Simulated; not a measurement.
# Timings for CH3BS2: PBE, CCSD(T) and more

CH3BS2 has 7 atoms, and is taken here as neutral and with spin multiplicity 1. A run at the CCSD(T)/def2-TZVPP level (188 basis functions) needed 48 s, on 2 threads of an Arm Neoverse V1. Every run below took under a minute.

Neighbour distances include: C–S 1.82 Å, B–S 1.61 Å, B–C 1.53 Å, S–H 1.34 Å. Single points, computed with an electronic-structure code. Settings: def2-TZVPP (188 functions). Hardware for each run: 2 threads of an Arm Neoverse V1.

| Method | Energy (hartree) | Correlation energy (hartree) | HOMO–LUMO gap (eV) | Wall time | Notes |
| --- | --- | --- | --- | --- | --- |
| PBE-D4 | −860.78810 | – | – | 2.3 s |  |
| r²SCAN-D4 | −861.12444 | – | – | 5.5 s |  |
| B3LYP-D4 | −861.26989 | – | – | 3.0 s |  |
| PBE0-D4 | −860.86108 | – | 6.29 | 3.3 s |  |
| ωB97M-V | −861.14473 | – | – | 10 s |  |
| CCSD(T) | −860.11738 | −0.68091 | – | 48 s | 12 frozen orbitals |

With matching settings and hardware, r²SCAN-D4 took about 2.4 times as long as PBE-D4, ωB97M-V about 4.3 times and CCSD(T) about 21 times.

The CCSD(T) run was launched with `dft run in.yaml --threads 2 --pin off --events-out ev --progress --plain --max-ram 4352MiB`.

Times are wall-clock times, each measured once on a host shared with other jobs, which makes it rough. The program was a development build of December 2026, and later builds may differ in speed. Unless noted, its times include a search for a lower state from other starts. The results hold for the settings shown, and need not be converged.
